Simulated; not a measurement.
# The cost of calculations on C4H5NO2S2

C4H5NO2S2 (SMILES CS(=O)(=O)c1ccsn1) has 14 atoms, and is taken here as neutral and with spin multiplicity 1. A run at the r²SCAN-D4/def2-SVP level (159 basis functions) finished in 3.0 s, on 4 threads of an Arm Neoverse V1. Every run below took under ten seconds.

Neighbour distances include: S–O 1.44 Å, N–S 1.63 Å, C–S 1.71 to 1.81 Å, C–N 1.30 Å. Single points, run with an electronic-structure code. Each run used 4 threads of an Arm Neoverse V1.

| Method | Basis | Energy (hartree) | Wall time | Notes |
| --- | --- | --- | --- | --- |
| r²SCAN-D4 | def2-SVP (159 functions) | −1156.16879 | 3.0 s | no search from other starts |
| HF | STO-3G (58 functions) | −1139.87956 | 0.34 s |  |

No cost ratio is given, since the runs differ in settings.

The r²SCAN-D4/def2-SVP run was launched with `dft run input.yaml --threads 4 --pin off --max-ram 7830MiB --events-out events.jsonl --progress --plain --runs-dir runs`.

Times are wall-clock times, each measured once on a host shared with other jobs, which makes it rough. The times of the program are those of a development build of December 2026. Unless noted, its times include a search for a lower state from other starts. Results belong to these settings; their convergence is not shown here.
